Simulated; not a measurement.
# What PBE and r²SCAN cost for Fe3ZnC

The system is a crystal of composition Fe3ZnC. A run at the r²SCAN level (5 atoms, 10×10×10 k mesh) finished in 17 s, on 1 thread of an Arm Neoverse V2. Every run below took under a minute.

Cell: 5 atoms, space group Pm-3m, edges of 3.773 Å, angles of 90°, 10.74 Å³ per atom. Single points with forces and stress, run with an electronic-structure code.

| Method | Basis | k mesh | Gap (eV) | Pressure (GPa) | Net moment (μB) | Wall time | Hardware | Notes |
| --- | --- | --- | --- | --- | --- | --- | --- | --- |
| PBE | PAW, 420 eV | 10×10×10 | none | −6.2 | – | 9.4 s | 1 thread, Arm Neoverse V2 | no spin polarisation; also fields on a grid |
| PBEsol | PAW, 420 eV | 6×6×6 | none | −9.5 | 4.07 | 4.8 s | 1 thread, Intel Xeon 6975P-C (Granite Rapids) | spin-polarised; also populations |
| r²SCAN | PAW, 500 eV | 10×10×10 | none | −12.5 | – | 17 s | 1 thread, Arm Neoverse V2 | no spin polarisation |

No ratio to PBE is drawn for r²SCAN, since the runs differ in settings.

The r²SCAN run was launched with `dft run input.yaml --threads 1 --pin off --max-ram 2560MiB --backend cpu --events-out ev --progress --plain --runs-dir out`.

Times are wall-clock times, each measured once on a shared host, where other jobs can slow it. The times of the program are those of a development build of December 2026. Results belong to these settings; their convergence is not shown here.
